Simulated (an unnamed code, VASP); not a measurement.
# OsPd: results and run times by method

The system is a crystal of composition OsPd. A run at the r²SCAN level (4 atoms, 5×5×6 k mesh) took 3.3 s in the unnamed code, on 1 thread of an Intel Xeon 6975P-C (Granite Rapids).

Starting cell: 4 atoms, space group P4/mmm, edges of 3.855 Å, angles of 90°, 14.32 Å³ per atom. Relaxation of cell and atoms, run with VASP 6.6.1. Settings: plane waves to 600 eV with PAW (Os, Pd); a 5×5×5 k mesh; no spin polarisation; PBEsol. Result: relaxed volume 14.11 Å³/atom, no gap.

Another cell: 4 atoms, space group P4/mmm, edges of 3.790, 3.790 and 3.265 Å, angles of 90°, 11.72 Å³ per atom. Single point with forces, stress and fields on a grid, computed with the unnamed code. Settings: plane waves to 500 eV with PAW; a 5×5×6 k mesh; no spin polarisation. r²SCAN took 3.3 s on 1 thread of an Intel Xeon 6975P-C (Granite Rapids). Result: no gap, pressure 102.0 GPa.

The r²SCAN run was launched with `dft run input.yaml --threads 1 --pin off --max-ram 2560MiB --backend cpu --events-out ev --progress --plain --runs-dir out`.

Each time is the wall time of a single run on a host shared with other jobs, which makes it rough. The unnamed code was a development build of December 2026, and later builds may differ in speed. The results hold for the settings shown, and need not be converged.
